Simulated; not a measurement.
# How long does CCSD(T) take for Si3NH6F?

Si3NH6F (SMILES F[SiH]1N[SiH2][SiH2]1) has 11 atoms, and is taken here as neutral and with spin multiplicity 1. A run at the CCSD(T)/def2-TZVPP level (272 basis functions) finished in 2.8 min, on 4 threads of an Arm Neoverse V2. Every run below took under five minutes.

Neighbour distances include: Si–Si 2.34 to 2.35 Å, Si–F 1.61 Å, Si–N 1.72 to 1.75 Å, Si–H 1.48 to 1.49 Å. Single points, run with an electronic-structure code. Each one ran with 4 threads of an Arm Neoverse V2.

| Method | Basis | Energy (hartree) | Correlation energy (hartree) | HOMO–LUMO gap (eV) | Dipole (D) | Wall time | Notes |
| --- | --- | --- | --- | --- | --- | --- | --- |
| LDA | def2-TZVPP (272 functions) | −1022.29871 | – | 4.83 | – | 1.4 s |  |
| BLYP-D4 | def2-TZVPP (272 functions) | −1026.86596 | – | 4.98 | – | 2.5 s |  |
| B97M-V | def2-TZVPP (272 functions) | −1026.62422 | – | 5.27 | – | 11 s |  |
| r²SCAN-D4 | def2-TZVPP (272 functions) | −1026.74052 | – | 5.37 | 1.42 | 5.5 s | also forces |
| CAM-B3LYP-D4 | def2-TZVPP (272 functions) | −1026.86746 | – | 9.09 | – | 4.2 s |  |
| HSE06-D4 | def2-TZVPP (272 functions) | −1026.34408 | – | 6.05 | – | 3.8 s |  |
| PBE0-D4 | def2-TZVPP (272 functions) | −1026.37151 | – | 6.81 | – | 3.5 s |  |
| PBE-QIDH | def2-TZVPP (272 functions) | −1026.08905 | – | – | – | 6.5 s | 17 frozen orbitals |
| MP2 | def2-QZVPP (504 functions) | −1025.30962 | −0.88282 | – | – | 24 s | 17 frozen orbitals |
| RPA@PBE | def2-TZVPP (272 functions) | −1025.70112 | −1.38435 | – | – | 6.0 s | 17 frozen orbitals |
| CCSD(T) | def2-TZVPP (272 functions) | −1025.29072 | −0.89858 | – | – | 2.8 min | 17 frozen orbitals |

On like hardware and at like settings, PBE-QIDH/def2-TZVPP took about 4.8 times as long as LDA/def2-TZVPP, RPA@PBE/def2-TZVPP about 4.5 times and CCSD(T)/def2-TZVPP about 120 times. No ratio to LDA/def2-TZVPP is drawn for r²SCAN-D4/def2-TZVPP or MP2/def2-QZVPP, since the runs differ in settings.

The CCSD(T)/def2-TZVPP run was launched with `dft run in.yaml --threads 4 --pin off --events-out ev --progress --plain --max-ram 10444MiB`.

Times are wall-clock times, each measured once on a shared host, where other jobs can slow it. The times of the program are those of a development build of December 2026. Unless noted, its times include a search for a lower state from other starts. Results belong to these settings; their convergence is not shown here.
